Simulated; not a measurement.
TiH3S3Cl: results and run times by method

TiH3S3Cl (SMILES [SH][Ti]([SH])([SH])[Cl]) has 8 atoms, and is taken here as neutral and with spin multiplicity 1. A run at the CCSD(T)/def2-TZVPP level (274 basis functions) needed 12 s, on one NVIDIA H100 GPU and 2 threads of an AMD EPYC 7R13 (Zen 3). Every run below took under a minute.

Neighbour distances: Ti–Cl 2.18 Å, Ti–S 2.26 to 2.27 Å, S–H 1.35 Å. Single points, computed with an electronic-structure code. Each run used one NVIDIA H100 GPU and 2 threads of an AMD EPYC 7R13 (Zen 3).

Method     Basis                       Energy (hartree)  Correlation energy (hartree)  HOMO–LUMO gap (eV)  Dipole (D)  Wall time  Notes
PBE-D4     def2-TZVPP (274 functions)  −2505.40613       –                             2.81                0.90        7.0 s      also forces
r²SCAN-D4  def2-TZVPP (274 functions)  −2506.17847       –                             3.14                0.95        5.5 s      also forces
B3LYP-D4   def2-TZVPP (274 functions)  −2506.40287       –                             4.41                0.92        5.5 s      also forces
PBE0-D4    def2-TZVPP (274 functions)  −2505.53469       –                             4.87                –           5.5 s
ωB97X-V    def2-TZVPP (274 functions)  −2505.90780       –                             9.24                –           7.0 s
B2PLYP     def2-TZVPP (274 functions)  −2505.63195       –                             –                   –           6.0 s      25 frozen orbitals
MP2        def2-QZVPP (463 functions)  −2503.80928       −1.28603                      –                   –           10 s       25 frozen orbitals
CCSD(T)    def2-TZVPP (274 functions)  −2503.76423       −1.30231                      –                   –           12 s       25 frozen orbitals

No ratio to PBE-D4/def2-TZVPP is drawn for the higher levels, because of different settings or a GPU on a shared host.

Another geometry was used too. Neighbour distances: Ti–Cl 2.17 Å, Ti–S 2.27 Å, S–H 1.35 Å. Single points, run with an electronic-structure code. Settings: def2-TZVPP (274 functions). Each one ran with 4 threads of an Arm Neoverse V2.

Method     Energy (hartree)  Correlation energy (hartree)  HOMO–LUMO gap (eV)  Wall time  Notes
revPBE-D4  −2505.93736       –                             2.81                3.3 s
RPA@PBE    −2504.25708       −1.91757                      –                   7.5 s      25 frozen orbitals

At the same numerical settings on the same kind of machine, RPA@PBE took about 2.3 times as long as revPBE-D4.

The CCSD(T)/def2-TZVPP run was launched with:
    dft run in.yaml --threads 2 --pin off --events-out ev --progress --plain --max-ram 32768MiB --backend cuda --devices 0, --max-vram 18GiB

Times are wall-clock times, each measured once on a shared host, where other jobs can slow it. Other jobs may have used the GPU too. The times of the program are those of a development build of December 2026. Unless noted, its times include a search for a lower state from other starts. Results belong to these settings; their convergence is not shown here.
